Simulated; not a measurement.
# What PBE and CCSD(T) cost for Li3H3

Li3H3 has 6 atoms, and is taken here with a charge of +1 and with spin multiplicity 2. A run at the CCSD(T)/def2-TZVPP level (99 basis functions) took 4.9 s, on 4 threads of an Arm Neoverse V1, building on an earlier run. Every run below took under ten seconds.

Neighbour distances: Li–Li 2.65 to 2.83 Å, Li–H 1.76 to 1.81 Å. No bond of normal length joins Li3H, H and H, which come within 0.78 Å. Single points, run with an electronic-structure code. Settings: unrestricted; no search from other starts; started from an earlier run. Each run used 4 threads of an Arm Neoverse V1.
- BLYP-D4 (def2-TZVP, 60 functions): 0.65 s; energy −24.10529 hartree
- PBE-D4 (def2-TZVP, 60 functions; also forces): 0.65 s; energy −24.03649 hartree
- r²SCAN-D4 (def2-TZVP, 60 functions): 2.6 s; energy −24.09902 hartree
- BHLYP-D4 (def2-TZVP, 60 functions): 0.60 s; energy −24.10853 hartree
- PBE0-D4 (def2-TZVP, 60 functions): 0.51 s; energy −24.05277 hartree
- CCSD(T) (def2-TZVPP, 99 functions; no frozen orbitals): 4.9 s; energy −24.06599 hartree, correlation energy −0.19067 hartree

No ratio to PBE-D4/def2-TZVP is drawn for the higher levels, since the runs differ in settings.

The CCSD(T)/def2-TZVPP run was launched with `dft run in.yaml --threads 4 --pin off --events-out ev --progress --plain --max-ram 3916MiB`.

Each time is the wall time of a single run on a host shared with other jobs, which makes it rough. The program was a development build of December 2026, and later builds may differ in speed. Results belong to these settings; their convergence is not shown here.
